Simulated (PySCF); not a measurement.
# C19H16BrOP: results and run times by method

C19H16BrOP (SMILES O=P(Cc1ccccc1Br)(c1ccccc1)c1ccccc1) has 38 atoms, and is taken here as neutral and with spin multiplicity 1. An NMR calculation at the PBE0/pcSseg-2 level (1050 basis functions) finished in 3.0 min in PySCF, on 4 threads of an Arm Neoverse V2. Every run below took under five minutes.

Neighbour distances include: C–Br 1.90 Å, P–O 1.50 Å, C–P 1.81 to 1.84 Å, C–C 1.39 to 1.50 Å. NMR calculations, run with PySCF 2.14.0 (with in-house routines). Settings: pcSseg-2 (1050 functions); density fitting. Hardware for each run: 4 threads of an Arm Neoverse V2.

| Method | Mean C shielding (ppm) | Mean H shielding (ppm) | HOMO–LUMO gap (eV) | Wall time |
| --- | --- | --- | --- | --- |
| KT3 | 56.8 | 24.35 | 3.93 | 79 s |
| PBE0 | 48.4 | 23.98 | 5.72 | 3.0 min |

No cost ratio is given, since the runs differ in settings.

Times are wall-clock times, each measured once on a shared host, where other jobs can slow it. Results belong to these settings; their convergence is not shown here.
